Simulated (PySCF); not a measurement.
How long does PBE0 take for C7H9NO?

C7H9NO (SMILES [H]N=C1CCC1=COC=C) has 18 atoms, and is taken here as neutral and with spin multiplicity 1. An NMR calculation at the PBE0/pcSseg-1 level (198 basis functions) finished in 22 s in PySCF, on 1 thread of an Arm Neoverse V2. Every run below took under a minute.

Neighbour distances include: C–O 1.35 to 1.36 Å, C–N 1.26 Å, C–C 1.32 to 1.54 Å, N–H 1.02 Å. NMR calculations, run with PySCF 2.14.0 (with in-house routines). Settings: pcSseg-1 (198 functions); density fitting. Each one ran with 1 thread of an Arm Neoverse V2.

Method  Mean C shielding (ppm)  Mean H shielding (ppm)  HOMO–LUMO gap (eV)  Wall time
BP86    75.2                    26.91                   3.35                37 s
PBE0    78.8                    26.90                   5.28                22 s

At the same numerical settings on the same kind of machine, PBE0 took about 0.60 times as long as BP86. A ratio under one can come from fewer iterations or a quieter host.

Times are wall-clock times, each measured once on a host shared with other jobs, which makes it rough. The results hold for the settings shown, and need not be converged.
